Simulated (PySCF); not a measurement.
# The cost of calculations on C6H4N2Se

C6H4N2Se (SMILES c1ccc2n[se]nc2c1) has 13 atoms, and is taken here as neutral and with spin multiplicity 1. An NMR calculation at the PBE0/pcSseg-1 level (197 basis functions) finished in 41 s in PySCF, on 1 thread of an Arm Neoverse V1.

Neighbour distances: N–Se 1.75 Å, C–N 1.33 Å, C–C 1.36 to 1.44 Å, C–H 1.08 Å. NMR calculations, run with PySCF 2.14.0 (with in-house routines). Settings: density fitting. Each run used 1 thread of an Arm Neoverse V1.

| Method | Basis | Mean C shielding (ppm) | Mean H shielding (ppm) | HOMO–LUMO gap (eV) | Wall time | Notes |
| --- | --- | --- | --- | --- | --- | --- |
| BP86 | aug-cc-pVDZ (256 functions) | 62.2 | 23.68 | 2.76 | 77 s |  |
| PBE0 | pcSseg-1 (197 functions) | 45.3 | 23.53 | 4.41 | 41 s | also field gradients, a triplet excitation and fields on a grid |

No cost ratio is given, since the runs differ in settings.

Each time is the wall time of a single run on a shared host, where other jobs can slow it. The results hold for the settings shown, and need not be converged.
